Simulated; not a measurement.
# Timings for BSiHO: PBE, CCSDT(Q) and more

BSiHO has 4 atoms, and is taken here with a charge of +1 and with spin multiplicity 2. A run at the CCSDT(Q)/cc-pVDZ level (51 basis functions) took 96 s, on 1 thread of an Arm Neoverse V1. Every run below took under five minutes.

Neighbour distances: B–Si 2.03 Å, B–O 1.21 Å, Si–H 1.52 Å. Single points, run with an electronic-structure code.

| Method | Basis | Energy (hartree) | Correlation energy (hartree) | Wall time | Hardware | Notes |
| --- | --- | --- | --- | --- | --- | --- |
| LDA | cc-pVDZ (51 functions) | −387.79117 | – | 2.1 s | 1 thread, Arm Neoverse V1 | unrestricted |
| PBE | cc-pVDZ (51 functions) | −389.51787 | – | 3.6 s | 1 thread, Arm Neoverse V1 | unrestricted |
| r²SCAN | cc-pVDZ (51 functions) | −389.69663 | – | 5.5 s | 1 thread, Arm Neoverse V1 | unrestricted; also forces |
| HF | cc-pVDZ (51 functions) | −388.71068 | – | 2.1 s | 1 thread, Arm Neoverse V1 | unrestricted |
| B3LYP | cc-pVDZ (51 functions) | −389.80214 | – | 1.9 s | 1 thread, Arm Neoverse V1 | unrestricted |
| PBE0 | cc-pVDZ (51 functions) | −389.53847 | – | 2.2 s | 1 thread, Arm Neoverse V1 | unrestricted; also forces |
| ωB97M-V | cc-pVDZ (51 functions) | −389.73127 | – | 10 s | 1 thread, Arm Neoverse V1 | unrestricted; also forces |
| B2PLYP | cc-pVDZ (51 functions) | −389.57244 | – | 2.7 s | 1 thread, Arm Neoverse V1 | 7 frozen orbitals; unrestricted |
| RPA@PBE | cc-pVDZ (51 functions) | −389.21124 | −0.53902 | 4.9 s | 1 thread, Arm Neoverse V1 | 7 frozen orbitals; unrestricted |
| SC-NEVPT2(9,9) | cc-pVDZ (51 functions) | −389.01462 | – | 13 s | 1 thread, Arm Neoverse V1 | frozen core; restricted open-shell |
| BCCD | cc-pVDZ (51 functions) | −389.04822 | −0.33754 | 17 s | 1 thread, Arm Neoverse V1 | 7 frozen orbitals; unrestricted |
| CCSD(T) | def2-TZVPP (118 functions) | −389.17517 | −0.42607 | 34 s | 1 × NVIDIA H100 + 2 threads, AMD EPYC 7R13 (Zen 3) | 7 frozen orbitals; unrestricted |
| BCCD(T) | cc-pVDZ (51 functions) | −389.06444 | −0.35375 | 18 s | 1 thread, Arm Neoverse V1 | 7 frozen orbitals; unrestricted |
| CCSDT(Q) | cc-pVDZ (51 functions) | −389.06745 | −0.35677 | 96 s | 1 thread, Arm Neoverse V1 | 7 frozen orbitals; unrestricted |

No ratio to PBE/cc-pVDZ is drawn for the higher levels, because of different hardware or settings or searches for a lower state.

The CCSDT(Q)/cc-pVDZ run was launched with `dft run in.yaml --threads 1 --pin off --events-out ev --progress --plain --max-ram 2393MiB`.

Each time is the wall time of a single run on a shared host, where other jobs can slow it. Other jobs may have used the GPU too. The times of the program are those of a development build of December 2026. Unless noted, its times include a search for a lower state from other starts. Results belong to these settings; their convergence is not shown here.
